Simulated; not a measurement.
# Timings for CF3NOTi: HF and r²SCAN

CF3NOTi has 7 atoms, and is taken here as neutral and with spin multiplicity 3, which need not be its ground state. A run at the r²SCAN-D4/def2-SVP level (115 basis functions) finished in 11 s, on 2 threads of an Arm Neoverse V2. Every run below took under a minute.

Neighbour distances include: Ti–F 1.72 to 1.74 Å, Ti–N 1.99 Å, Ti–C 2.12 Å, C–O 1.19 Å. Single points, computed with an electronic-structure code. Settings: unrestricted. Each run used 2 threads of an Arm Neoverse V2.
- r²SCAN-D4 (def2-SVP, 115 functions; no search from other starts): 11 s; energy −1316.50699 hartree
- HF (STO-3G, 48 functions): 1.3 s; energy −1299.17287 hartree

No ratio is drawn from the two times, since the runs differ in settings. ⟨S²⟩ of the unrestricted determinant reaches 2.21, against 2.00 for a pure spin state.

The r²SCAN-D4/def2-SVP run was launched with `dft run input.yaml --threads 2 --pin off --max-ram 5220MiB --events-out events.jsonl --progress --plain --runs-dir runs`.

Each time is the wall time of a single run on a shared host, where other jobs can slow it. The program was a development build of December 2026, and later builds may differ in speed. Unless noted, its times include a search for a lower state from other starts. Results belong to these settings; their convergence is not shown here.
